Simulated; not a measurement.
How long does B2PLYP take for C6H18GeOSi?

C6H18GeOSi has 27 atoms, and is taken here with a charge of +1 and with spin multiplicity 2. A run at the B2PLYP/def2-TZVP level (410 basis functions) took 91 s, on 4 threads of an Arm Neoverse V1, building on an earlier run.

Neighbour distances include: Ge–O 1.78 Å, Ge–C 1.94 to 1.95 Å, Si–O 1.66 Å, Si–C 1.87 to 1.88 Å. Single points, run with an electronic-structure code. Settings: def2-TZVP (410 functions); unrestricted; no search from other starts. Each one ran with 4 threads of an Arm Neoverse V1.

Method   Energy (hartree)  Wall time  Notes
PBE-D4   −2680.27372       43 s       started from an earlier run
PBE0-D4  −2680.39087       68 s
B2PLYP   −2680.34048       91 s       21 frozen orbitals; started from an earlier run

No ratio to PBE-D4 is drawn for PBE0-D4 or B2PLYP, because of different settings or a start from an earlier run.

The B2PLYP run was launched with:
    dft run in.yaml --threads 4 --pin off --events-out ev --progress --plain --max-ram 6963MiB

Times are wall-clock times, each measured once on a shared host, where other jobs can slow it. The times of the program are those of a development build of December 2026. Results belong to these settings; their convergence is not shown here.
